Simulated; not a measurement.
# The cost of calculations on Br2Cl2

Br2Cl2 has 4 atoms, and is taken here as neutral and with spin multiplicity 1. A run at the CCSD(T)/6-31G* level (108 basis functions) took 25 s, on 1 thread of an Intel Xeon at 2.7 GHz.

Neighbour distances: Br–Cl 2.06 to 2.77 Å. Single points, computed with an electronic-structure code. Settings: 6-31G* (108 functions). Each one ran with 1 thread of an Intel Xeon at 2.7 GHz.

| Method | Energy (hartree) | Correlation energy (hartree) | Wall time | Notes |
| --- | --- | --- | --- | --- |
| RPBE | −6067.60643 | – | 1.8 s |  |
| B97M-V | −6066.82230 | – | 7.5 s |  |
| HF | −6063.09225 | – | 3.3 s |  |
| B3LYP | −6068.08780 | – | 3.9 s |  |
| CAM-B3LYP-D3(BJ) | −6068.28360 | – | 4.8 s |  |
| ωB97X-V | −6067.39553 | – | 9.0 s |  |
| B2PLYP | −6066.91904 | – | 5.4 s | 28 frozen orbitals |
| MP2 | −6063.87614 | −0.78390 | 4.5 s | 28 frozen orbitals |
| RPA@PBE | −6064.19145 | −1.14331 | 4.5 s | 28 frozen orbitals |
| CCSD(T) | −6063.91567 | −0.82342 | 25 s | 28 frozen orbitals |

With matching settings and hardware, B3LYP took about 2.1 times as long as RPBE, B2PLYP about 2.9 times and RPA@PBE about 2.5 times. No ratio to RPBE is drawn for MP2 or CCSD(T), because of different settings or searches for a lower state. MP2 gives 95 % of the correlation energy of CCSD(T).

The CCSD(T) run was launched with `dft run input.yaml --threads 1 --pin off --max-ram 2610MiB --events-out events.jsonl --progress --plain --runs-dir runs`.

Times are wall-clock times, each measured once on a host shared with other jobs, which makes it rough. The times of the program are those of a development build of December 2026. Unless noted, its times include a search for a lower state from other starts. The results hold for the settings shown, and need not be converged.
